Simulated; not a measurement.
C4H12N2Sn at 11 levels of theory: results, times and hardware

C4H12N2Sn (SMILES C[N](C)[Sn][N](C)C) has 19 atoms, and is taken here as neutral and with spin multiplicity 1. A run at the CCSD(T)/def2-TZVPP level (404 basis functions) needed 25 s, on one NVIDIA H100 GPU and 2 threads of an AMD EPYC 7R13 (Zen 3).

Neighbour distances: Sn–N 2.04 Å, C–N 1.44 Å, C–H 1.09 to 1.10 Å. Single points, run with an electronic-structure code. Settings: core potential. Each run used one NVIDIA H100 GPU and 2 threads of an AMD EPYC 7R13 (Zen 3).

Method     Basis                       Energy (hartree)  Correlation energy (hartree)  HOMO–LUMO gap (eV)  Dipole (D)  Wall time  Notes
BLYP-D4    def2-TZVPP (404 functions)  −483.41452        –                             2.43                –           7.5 s
revPBE-D4  def2-TZVPP (404 functions)  −483.57064        –                             2.49                –           7.0 s
B97M-V     def2-TZVPP (404 functions)  −483.53907        –                             2.76                –           14 s
r²SCAN-D4  def2-TZVPP (404 functions)  −483.47821        –                             2.73                0.50        9.7 s      also forces
HSE06-D4   def2-TZVPP (404 functions)  −483.23074        –                             3.48                –           7.0 s
LC-ωPBE    def2-TZVPP (404 functions)  −483.41415        –                             8.65                –           6.5 s
PBE0-D4    def2-TZVPP (404 functions)  −483.24899        –                             4.23                –           7.0 s
PBE-QIDH   def2-TZVPP (404 functions)  −483.00059        –                             –                   –           9.0 s      10 frozen orbitals
MP2        def2-QZVPP (784 functions)  −482.54758        −1.74124                      –                   –           9.0 s      10 frozen orbitals
RPA@PBE    def2-TZVPP (404 functions)  −483.01504        −2.31136                      –                   –           14 s       10 frozen orbitals
CCSD(T)    def2-TZVPP (404 functions)  −482.34989        −1.55881                      –                   –           25 s       10 frozen orbitals

No ratio to BLYP-D4/def2-TZVPP is drawn for the higher levels, because of different settings or a GPU on a shared host.

The CCSD(T)/def2-TZVPP run was launched with:
    dft run in.yaml --threads 2 --pin off --events-out ev --progress --plain --max-ram 32768MiB --backend cuda --devices 0, --max-vram 18GiB

Times are wall-clock times, each measured once on a shared host, where other jobs can slow it. Other jobs may have used the GPU too. The program was a development build of December 2026, and later builds may differ in speed. Unless noted, its times include a search for a lower state from other starts. Results belong to these settings; their convergence is not shown here.
